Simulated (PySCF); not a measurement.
# NdNH3F3 at 2 levels of theory: results, times and hardware

NdNH3F3 has 8 atoms, and is taken here as neutral and with spin multiplicity 1. A run at the M06-L level (104 basis functions) took 8.7 s in PySCF, on 2 threads of an Arm Neoverse V1, building on an earlier run. Every run below took under ten seconds.

Neighbour distances: Nd–F 2.09 Å, Nd–N 2.61 Å, N–H 1.02 Å. Single points with forces, computed with PySCF 2.14.0. Settings: Nd lcecp-1-SVP with ECP49, F def2-SVP, N def2-SVP, H def2-SVP (104 functions); density fitting; 3 f electrons in the core, outside the multiplicity; started from an earlier run. Each run used 2 threads of an Arm Neoverse V1.
- BLYP: 6.1 s; energy −389.95410 hartree, HOMO–LUMO gap 5.62 eV, dipole 5.95 D
- M06-L: 8.7 s; energy −389.98286 hartree, HOMO–LUMO gap 6.86 eV, dipole 5.94 D

No ratio is drawn from the two times, because of a start from an earlier run.

The M06-L run was launched with `OMP_NUM_THREADS=2 python run.py`.

Each time is the wall time of a single run on a shared host, where other jobs can slow it. The results hold for the settings shown, and need not be converged.
